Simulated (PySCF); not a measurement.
# How long does B3LYP take for C3N3Yb?

C3N3Yb has 7 atoms, and is taken here as neutral and with spin multiplicity 1. A run at the B3LYP level (117 basis functions) took 6.0 s in PySCF, on 2 threads of an Arm Neoverse V2, building on an earlier run.

Neighbour distances: Yb–C 2.30 Å, C–N 1.18 Å. Single points with forces, computed with PySCF 2.14.0. Settings: Yb lcecp-1-SVP with ECP59, C def2-SVP, N def2-SVP (117 functions); density fitting; 13 f electrons in the core, outside the multiplicity; started from an earlier run. Hardware for each run: 2 threads of an Arm Neoverse V2.

| Method | Energy (hartree) | HOMO–LUMO gap (eV) | Wall time |
| --- | --- | --- | --- |
| revPBE | −317.72413 | 3.86 | 5.9 s |
| r²SCAN | −317.60772 | 4.67 | 9.5 s |
| HF | −315.74200 | 11.94 | 3.0 s |
| B3LYP | −317.77234 | 5.58 | 6.0 s |

No ratio to revPBE is drawn for r²SCAN or B3LYP, because of a start from an earlier run.

The B3LYP run was launched with `OMP_NUM_THREADS=2 python run.py`.

Times are wall-clock times, each measured once on a shared host, where other jobs can slow it. Results belong to these settings; their convergence is not shown here.
